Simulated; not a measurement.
# Mg2YCdSe at 2 levels of theory: results, times and hardware

The system is a crystal of composition Mg2YCdSe. A run at the r²SCAN level (5 atoms, 8×8×4 k mesh) finished in 3.9 min, on 1 thread of an Arm Neoverse V2. Every run below took under five minutes.

Cell: 5 atoms, space group P4mm, edges of 3.762, 3.762 and 8.936 Å, angles of 90°, 25.30 Å³ per atom. Single points with forces, stress, bands on a path, DOS, Bader charges, populations and fields on a grid, run with an electronic-structure code. Settings: an 8×8×4 k mesh; no spin polarisation. Each run used 1 thread of an Arm Neoverse V2.

| Method | Basis | Gap (eV) | Pressure (GPa) | Largest force (eV/Å) | Wall time |
| --- | --- | --- | --- | --- | --- |
| PBE | PAW, 420 eV | none | 0.0 | 0.001 | 2.1 min |
| r²SCAN | PAW, 500 eV | none | −0.8 | 0.099 | 3.9 min |

No ratio is drawn from the two times, since the runs differ in settings.

The r²SCAN run was launched with `dft run input.yaml --threads 1 --pin off --max-ram 2560MiB --backend cpu --events-out ev --progress --plain --runs-dir out`.

Times are wall-clock times, each measured once on a host shared with other jobs, which makes it rough. The program was a development build of December 2026, and later builds may differ in speed. The results hold for the settings shown, and need not be converged.
